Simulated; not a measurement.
# The cost of calculations on C2HBeLi

C2HBeLi (SMILES [Li][Be][C]#C) has 5 atoms, and is taken here as neutral and with spin multiplicity 1. A run at the CCSD(T)/def2-TZVPP level (114 basis functions) needed 5.1 s, on 1 thread of an Arm Neoverse V2.

Neighbour distances: C–C 1.23 Å, Be–C 1.68 Å, Li–Be 2.42 Å, C–H 1.08 Å. Single points, computed with an electronic-structure code. Hardware for each run: 1 thread of an Arm Neoverse V2.
- PBE0 (def2-TZVPD, 122 functions; also forces): 3.3 s; energy −98.86740 hartree, HOMO–LUMO gap 3.70 eV, dipole 4.93 D
- CCSD(T) (def2-TZVPP, 114 functions; 2 frozen orbitals): 5.1 s; energy −98.80333 hartree, correlation energy −0.44835 hartree

No cost ratio is given, since the runs differ in settings.

Another geometry was used too. Neighbour distances: C–C 1.21 Å, Be–C 1.72 Å, Li–Be 2.21 Å, C–H 1.06 Å. Single point, run with an electronic-structure code. Settings: def2-SVP (51 functions); no search from other starts. r²SCAN-D4 took 1.3 s on 1 thread of an Arm Neoverse V2. Result: energy −98.82858 hartree, HOMO–LUMO gap 2.80 eV.

The CCSD(T)/def2-TZVPP run was launched with `dft run input.yaml --threads 1 --pin off --max-ram 2610MiB --events-out events.jsonl --progress --plain --runs-dir runs`.

Each time is the wall time of a single run on a shared host, where other jobs can slow it. The times of the program are those of a development build of December 2026. Unless noted, its times include a search for a lower state from other starts. The results hold for the settings shown, and need not be converged.
